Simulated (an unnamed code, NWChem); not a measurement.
The cost of calculations on C8H18

C8H18 (SMILES CCCC(C)C(C)C) has 26 atoms, and is taken here as neutral and with spin multiplicity 1. A run at the MP2/cc-pVTZ level (484 basis functions) needed 29 s in the unnamed code, on 4 threads of an Arm Neoverse V1. Every run below took under five minutes.

Neighbour distances: C–C 1.53 to 1.55 Å, C–H 1.09 to 1.10 Å. Single points, computed with the unnamed code. Each one ran with 4 threads of an Arm Neoverse V1.

Method     Basis                    Energy (hartree)  Dipole (D)  Wall time  Notes
PBE-D4     def2-TZVPP               −315.37409        0.05        11 s       also forces
r²SCAN-D4  def2-TZVPP               −315.61892        0.05        18 s       also forces
B3LYP-D4   def2-TZVPP               −315.86757        0.05        18 s       also forces
PBE0-D4    def2-TZVPP               −315.43927        0.05        18 s       also forces
ωB97M-V    def2-TZVPP               −315.62525        0.05        42 s       also forces
B2PLYP     def2-TZVPP               −315.50261        –           34 s
MP2        cc-pVTZ (484 functions)  −314.96338        –           29 s

On like hardware and at like settings, r²SCAN-D4/def2-TZVPP took about 1.7 times as long as PBE-D4/def2-TZVPP, and ωB97M-V/def2-TZVPP about 3.9 times. No ratio to PBE-D4/def2-TZVPP is drawn for B2PLYP/def2-TZVPP or MP2/cc-pVTZ, since the runs differ in settings.

Another geometry was used too. Neighbour distances: C–C 1.52 to 1.54 Å, C–H 1.09 to 1.10 Å. Single points, run with the unnamed code.

Method   Basis                    Energy (hartree)  Correlation energy (hartree)  HOMO–LUMO gap (eV)  Dipole (D)  Wall time  Hardware                   Notes
PBE      cc-pVDZ (202 functions)  −315.23671        –                             7.80                0.05        80 s       1 thread, Arm Neoverse V1  also forces
CCSD(T)  6-31G (108 functions)    −314.16100        −0.86232                      –                   –           42 s       1 thread, Arm Neoverse V2  8 frozen orbitals

No cost ratio is given, since the runs differ in hardware and settings.

The geometry is the same as just above. Single points with forces, computed with NWChem 7.3.0.

Method  Basis                     Energy (hartree)  HOMO–LUMO gap (eV)  Dipole (D)  Hardware
PBE     cc-pVDZ (202 functions)   −315.23671        7.80                0.05        1 thread, Intel Xeon 6975P-C (Granite Rapids)
HF      def2-SVP (202 functions)  −313.20816        16.29               0.04        1 thread, Intel Xeon 6975P-C (Granite Rapids)
PBE0    def2-SVP (202 functions)  −315.08380        10.00               0.04        1 thread, AMD EPYC 9R14 (Zen 4)

No ratio to PBE/cc-pVDZ is drawn for PBE0/def2-SVP, since the runs differ in hardware and settings.

The MP2/cc-pVTZ run was launched with:
    dft run input.yaml --threads 4 --pin off --max-ram 11264MiB --backend cpu --events-out ev --progress --plain --runs-dir out

Each time is the wall time of a single run on a shared host, where other jobs can slow it. The times of the unnamed code are those of a development build of December 2026. Unless noted, its times include a search for a lower state from other starts. The results hold for the settings shown, and need not be converged.
